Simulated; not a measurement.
# What PBE and HSE06 cost for Cs2VAgS4

The system is a crystal of composition Cs2VAgS4. A run at the HSE06 level (16 atoms, 4×4×4 k mesh) finished in 11 min, on one NVIDIA H100 GPU and 2 threads of an AMD EPYC 7R13 (Zen 3).

Cell: 16 atoms, space group Fddd, edges of 14.138, 12.586 and 7.654 Å, angles of 84.9°, 62.5° and 32.6°, 31.65 Å³ per atom. Single points with forces, stress and bands on a path, run with an electronic-structure code. Settings: no spin polarisation. Hardware for each run: one NVIDIA H100 GPU and 2 threads of an AMD EPYC 7R13 (Zen 3).
- PBE (plane waves to 420 eV with PAW; 6×6×6 mesh; also fields on a grid): 17 s; gap 1.42 eV, pressure 0.8 GPa, largest force 0.193 eV/Å
- r²SCAN (plane waves to 500 eV with PAW; 6×6×6 mesh): 21 s; gap 1.62 eV, pressure 0.0 GPa, largest force 0.005 eV/Å
- HSE06 (plane waves to 420 eV with PAW; 4×4×4 mesh): 11 min; gap 2.41 eV, pressure −0.2 GPa, largest force 0.348 eV/Å
- PBE0 (plane waves to 420 eV with PAW; 4×4×4 mesh; also fields on a grid): 11 min; gap 3.14 eV, pressure −0.3 GPa, largest force 0.365 eV/Å

No ratio to PBE is drawn for r²SCAN, HSE06 or PBE0, since the runs differ in settings.

Starting cell: 16 atoms, space group Fddd, edges of 14.363, 12.773 and 7.767 Å, angles of 85°, 62.4° and 32.6°, 32.76 Å³ per atom. Relaxation of cell and atoms, computed with an electronic-structure code. Further output: fields on a grid. Settings: plane waves to 500 eV with PAW; a 4×4×4 k mesh; no spin polarisation. r²SCAN took 27 s on one NVIDIA H100 GPU and 2 threads of an AMD EPYC 7R13 (Zen 3). Result: relaxed volume 31.65 Å³/atom, gap 1.61 eV.

Times are wall-clock times, each measured once on a shared host, where other jobs can slow it. Other jobs may have used the GPU too. The program was a development build of December 2026, and later builds may differ in speed. Gaps are read on the k mesh, which can miss the band edges. Results belong to these settings; their convergence is not shown here.
